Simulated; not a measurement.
GaH3SeO2: results and run times by method

GaH3SeO2 (SMILES [OH][Ga]([OH])[SeH]) has 7 atoms, and is taken here as neutral and with spin multiplicity 1. A run at the CCSD(T)/def2-TZVPP level (200 basis functions) needed 7.0 s, on one NVIDIA H100 GPU and 2 threads of an AMD EPYC 7R13 (Zen 3). Every run below took under ten seconds.

Neighbour distances: Ga–Se 2.31 Å, Ga–O 1.77 to 1.78 Å, Se–H 1.47 Å, O–H 0.96 Å. Single points, computed with an electronic-structure code.

Method     Basis                       Energy (hartree)  Correlation energy (hartree)  HOMO–LUMO gap (eV)  Dipole (D)  Wall time  Hardware                                            Notes
LDA        def2-TZVPP (200 functions)  −4471.30742       –                             4.34                –           1.3 s      2 threads, AMD EPYC 7R13 (Zen 3)
BLYP-D4    def2-TZVPP (200 functions)  −4478.93106       –                             4.30                –           2.3 s      2 threads, AMD EPYC 7R13 (Zen 3)
B97M-V     def2-TZVPP (200 functions)  −4477.97945       –                             5.00                –           9.0 s      2 threads, AMD EPYC 7R13 (Zen 3)
r²SCAN-D4  def2-TZVPP (200 functions)  −4478.74664       –                             5.09                1.93        4.7 s      2 threads, AMD EPYC 7R13 (Zen 3)                    also forces
BHLYP-D4   def2-TZVPP (200 functions)  −4478.73057       –                             8.38                –           4.2 s      2 threads, AMD EPYC 7R13 (Zen 3)
HSE06-D4   def2-TZVPP (200 functions)  −4478.14003       –                             5.79                –           4.6 s      2 threads, AMD EPYC 7R13 (Zen 3)
PBE0-D4    def2-TZVPP (200 functions)  −4478.14415       –                             6.56                –           3.9 s      2 threads, AMD EPYC 7R13 (Zen 3)
B2PLYP     def2-TZVPP (200 functions)  −4478.00224       –                             –                   –           7.0 s      2 threads, AMD EPYC 7R13 (Zen 3)                    20 frozen orbitals
MP2        def2-QZVPP (382 functions)  −4476.41425       −1.57360                      –                   –           6.0 s      1 × NVIDIA H100 + 2 threads, AMD EPYC 7R13 (Zen 3)  20 frozen orbitals
RPA@PBE    def2-TZVPP (200 functions)  −4476.14871       −1.47860                      –                   –           5.5 s      2 threads, AMD EPYC 7R13 (Zen 3)                    20 frozen orbitals
CCSD(T)    def2-TZVPP (200 functions)  −4475.76807       −1.02261                      –                   –           7.0 s      1 × NVIDIA H100 + 2 threads, AMD EPYC 7R13 (Zen 3)  20 frozen orbitals

At the same numerical settings on the same kind of machine, PBE0-D4/def2-TZVPP took about 3.0 times as long as LDA/def2-TZVPP, B2PLYP/def2-TZVPP about 5.4 times and RPA@PBE/def2-TZVPP about 4.2 times. No ratio to LDA/def2-TZVPP is drawn for r²SCAN-D4/def2-TZVPP, MP2/def2-QZVPP or CCSD(T)/def2-TZVPP, since the runs differ in hardware or settings.

The CCSD(T)/def2-TZVPP run was launched with:
    dft run in.yaml --threads 2 --pin off --events-out ev --progress --plain --max-ram 32768MiB --backend cuda --devices 0, --max-vram 18GiB

Each time is the wall time of a single run on a shared host, where other jobs can slow it. Other jobs may have used the GPU too. The program was a development build of December 2026, and later builds may differ in speed. Unless noted, its times include a search for a lower state from other starts. The results hold for the settings shown, and need not be converged.
